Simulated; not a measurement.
# SiPH4O: results and run times by method

SiPH4O (SMILES [O-][SiH-][PH3+]) has 7 atoms, and is taken here with a charge of −1 and with spin multiplicity 1. A run at the r²SCAN-D4/def2-SVPD level (103 basis functions) needed 1.4 s, on 2 threads of an Arm Neoverse V1. Every run below took under ten seconds.

Neighbour distances: Si–P 2.33 Å, Si–O 1.53 Å, P–H 1.39 to 1.54 Å, Si–H 1.54 Å. Single points, run with an electronic-structure code. Each run used 2 threads of an Arm Neoverse V1.

| Method | Basis | Energy (hartree) | Wall time | Notes |
| --- | --- | --- | --- | --- |
| r²SCAN-D4 | def2-SVPD (103 functions) | −708.12095 | 1.4 s | no search from other starts |
| HF | STO-3G (27 functions) | −698.32601 | 0.10 s |  |

No ratio is drawn from the two times, since the runs differ in settings.

The r²SCAN-D4/def2-SVPD run was launched with `dft run input.yaml --threads 2 --pin off --max-ram 4350MiB --events-out events.jsonl --progress --plain --runs-dir runs`.

Each time is the wall time of a single run on a shared host, where other jobs can slow it. The program was a development build of December 2026, and later builds may differ in speed. Unless noted, its times include a search for a lower state from other starts. Results belong to these settings; their convergence is not shown here.
